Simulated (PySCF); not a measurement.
# C4H5F3N2Si: results and run times by method

C4H5F3N2Si (SMILES FC(F)(F)c1cncn1[SiH3]) has 15 atoms, and is taken here as neutral and with spin multiplicity 1. An NMR calculation at the PBE0/pcSseg-1 level (202 basis functions) needed 29 s in PySCF, on 1 thread of an Arm Neoverse V2. Every run below took under a minute.

Neighbour distances include: Si–N 1.79 Å, C–F 1.33 to 1.35 Å, C–N 1.31 to 1.38 Å, C–C 1.37 to 1.48 Å. NMR calculations, computed with PySCF 2.14.0 (with in-house routines). Settings: pcSseg-1 (202 functions); density fitting. Hardware for each run: 1 thread of an Arm Neoverse V2.

| Method | Mean C shielding (ppm) | Mean H shielding (ppm) | HOMO–LUMO gap (eV) | Wall time | Notes |
| --- | --- | --- | --- | --- | --- |
| KT3 | 55.4 | 25.45 | 4.92 | 36 s |  |
| PBE0 | 48.0 | 25.22 | 6.92 | 29 s | also field gradients |

No cost ratio is given, since the runs differ in settings.

Each time is the wall time of a single run on a shared host, where other jobs can slow it. Results belong to these settings; their convergence is not shown here.
